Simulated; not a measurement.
# Si2H2 at 6 levels of theory: results, times and hardware

Si2H2 has 4 atoms, and is taken here as neutral and with spin multiplicity 1. A run at the CCSD(T)/def2-TZVPP level (112 basis functions) needed 2.2 s, on 2 threads of an Arm Neoverse V1. Every run below took under ten seconds.

Neighbour distances: Si–Si 2.20 Å, Si–H 1.68 Å. Single points, run with an electronic-structure code. Settings: def2-TZVPP (112 functions). Each one ran with 2 threads of an Arm Neoverse V1.
- PBE-D4: 0.75 s; energy −579.82120 hartree
- r²SCAN-D4: 1.9 s; energy −580.05415 hartree
- B3LYP-D4: 0.95 s; energy −580.15785 hartree
- PBE0-D4: 0.95 s; energy −579.86981 hartree, HOMO–LUMO gap 4.13 eV
- ωB97M-V: 3.6 s; energy −580.07059 hartree
- CCSD(T) (10 frozen orbitals): 2.2 s; energy −579.21445 hartree, correlation energy −0.27233 hartree

On like hardware and at like settings, ωB97M-V took about 1.9 times as long as r²SCAN-D4, and CCSD(T) about 1.1 times. No ratio to r²SCAN-D4 is drawn for B3LYP-D4 or PBE0-D4, because of a very short run.

The CCSD(T) run was launched with `dft run in.yaml --threads 2 --pin off --events-out ev --progress --plain --max-ram 4352MiB`.

Times are wall-clock times, each measured once on a shared host, where other jobs can slow it. The times of the program are those of a development build of December 2026. Unless noted, its times include a search for a lower state from other starts. The results hold for the settings shown, and need not be converged.
